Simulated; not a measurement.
# CaB63N63: results and run times by method

The system is a supercell of composition CaB63N63. A run at the HSE06 level (127 atoms, 1×1×1 shifted k mesh) needed 25 s, on one NVIDIA H100 GPU and 4 threads of an AMD EPYC 7R13 (Zen 3), building on an earlier run.

Cell: 127 atoms, edges of 10.251 Å, angles of 60°, 6.00 Å³ per atom. Single points with forces, computed with an electronic-structure code. Settings: no spin polarisation. Each run used one NVIDIA H100 GPU and 4 threads of an AMD EPYC 7R13 (Zen 3).

| Method | Basis | k mesh | Gap (eV) | Largest force (eV/Å) | Wall time | Notes |
| --- | --- | --- | --- | --- | --- | --- |
| PBE | PAW (an earlier set), 420 eV | 2×2×2 shifted | 2.39 | 0.162 | 12 s | started from an earlier run; also populations and analysis of states |
| r²SCAN | PAW (an earlier set), 500 eV | 1×1×1 shifted | 2.88 | 0.184 | 3.8 s |  |
| HSE06 | PAW (an earlier set), 420 eV | 1×1×1 shifted | 3.58 | 0.313 | 25 s | started from an earlier run; also populations and analysis of states |

No ratio to PBE is drawn for r²SCAN or HSE06, since the runs differ in settings.

Each time is the wall time of a single run on a host shared with other jobs, which makes it rough. Other jobs may have used the GPU too. The times of the program are those of a development build of December 2026. Gaps lie between the cell's highest filled and lowest empty level on the k mesh. The 1×1×1 mesh is coarse, and a denser one would cost more. The results hold for the settings shown, and need not be converged.
